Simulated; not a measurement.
Timings for La15O24: PBE, HSE06 and more

The system is a supercell of composition La15O24 with a charge of −3 per cell. A run at the HSE06 level (39 atoms, 1×1×1 shifted k mesh) finished in 26 s, on one NVIDIA H100 GPU and 2 threads of an AMD EPYC 7R13 (Zen 3). Every run below took under a minute.

Cell: 39 atoms, edges of 7.881, 7.881 and 12.376 Å, angles of 90°, 90° and 120°, 17.07 Å³ per atom. Single points with forces, run with an electronic-structure code. Settings: no spin polarisation. Each run used one NVIDIA H100 GPU and 2 threads of an AMD EPYC 7R13 (Zen 3).

Method  Basis                         k mesh         Gap (eV)  Largest force (eV/Å)  Wall time
LDA     PAW (an earlier set), 420 eV  1×1×1 shifted  3.70      0.334                 6.6 s
PBE     PAW (an earlier set), 420 eV  2×2×2 shifted  3.76      0.163                 7.6 s
r²SCAN  PAW (an earlier set), 500 eV  1×1×1 shifted  4.19      0.053                 7.8 s
HSE06   PAW (an earlier set), 420 eV  1×1×1 shifted  5.30      0.200                 26 s

No ratio to PBE is drawn for r²SCAN or HSE06, since the runs differ in settings. The gap is 1.60 eV wider with HSE06 than with LDA.

Times are wall-clock times, each measured once on a shared host, where other jobs can slow it. Other jobs may have used the GPU too. The times of the program are those of a development build of December 2026. Gaps lie between the cell's highest filled and lowest empty level on the k mesh. The 1×1×1 mesh is coarse, and a denser one would cost more. The results hold for the settings shown, and need not be converged.
